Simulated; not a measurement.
# CHAlBP: results and run times by method

CHAlBP has 5 atoms, and is taken here with a charge of +1 and with spin multiplicity 2. A run at the r²SCAN-D4/def2-SVP level (69 basis functions) finished in 35 s, on 1 thread of an Intel Xeon 6975P-C (Granite Rapids).

Neighbour distances: B–P 1.76 Å, Al–C 1.86 Å, B–C 1.38 Å, Al–H 1.55 Å. Single points, computed with an electronic-structure code. Settings: unrestricted. Each one ran with 1 thread of an Intel Xeon 6975P-C (Granite Rapids).
- r²SCAN-D4 (def2-SVP, 69 functions; no search from other starts): 35 s; energy −646.58466 hartree
- HF (STO-3G, 29 functions): 1.9 s; energy −638.00867 hartree

No cost ratio is given, since the runs differ in settings. ⟨S²⟩ of the unrestricted determinant reaches 1.64, against 0.75 for a pure spin state.

The r²SCAN-D4/def2-SVP run was launched with `dft run input.yaml --threads 1 --pin off --max-ram 2610MiB --events-out events.jsonl --progress --plain --runs-dir runs`.

Each time is the wall time of a single run on a shared host, where other jobs can slow it. The program was a development build of December 2026, and later builds may differ in speed. Unless noted, its times include a search for a lower state from other starts. The results hold for the settings shown, and need not be converged.
